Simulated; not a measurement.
Timings for GePN: PBE, CCSDT(Q) and more

GePN has 3 atoms, and is taken here as neutral and with spin multiplicity 3, which need not be its ground state. A run at the CCSDT(Q)/cc-pVDZ level (59 basis functions) took 78 s, on 1 thread of an Arm Neoverse V1. Every run below took under five minutes.

Neighbour distances: Ge–P 2.26 Å, P–N 1.51 Å. Single points, run with an electronic-structure code. Settings: cc-pVDZ (59 functions); unrestricted. Each run used 1 thread of an Arm Neoverse V1.

Method     Energy (hartree)  Correlation energy (hartree)  Dipole (D)  Wall time  Notes
PBE        −2472.46477       –                             –           2.0 s
revPBE     −2472.76040       –                             –           2.0 s
r²SCAN     −2472.92314       –                             2.91        5.5 s      also forces
HF         −2470.44548       –                             –           3.5 s
B3LYP      −2473.04499       –                             –           2.9 s
CAM-B3LYP  −2473.07307       –                             –           3.4 s
PBE0       −2472.52822       –                             3.06        3.4 s      also forces
B2PLYP     −2472.38572       –                             –           6.5 s      20 frozen orbitals
RPA@PBE    −2470.93769       −0.55860                      –           2.8 s      20 frozen orbitals
CCSD(T)    −2470.80494       −0.35946                      –           32 s       20 frozen orbitals; also forces
CCSDT(Q)   −2470.81085       −0.36537                      –           78 s       20 frozen orbitals

No ratio to PBE is drawn for the higher levels, because of different settings or searches for a lower state. ⟨S²⟩ of the unrestricted determinant reaches 2.59, against 2.00 for a pure spin state. CCSDT(Q) lies 5.91 millihartree below CCSD(T). The T1 diagnostic reaches 0.078, so coupled cluster is less dependable here than usual.

The CCSDT(Q) run was launched with:
    dft run in.yaml --threads 1 --pin off --events-out ev --progress --plain --max-ram 2393MiB

Times are wall-clock times, each measured once on a host shared with other jobs, which makes it rough. The program was a development build of December 2026, and later builds may differ in speed. Unless noted, its times include a search for a lower state from other starts. The results hold for the settings shown, and need not be converged.
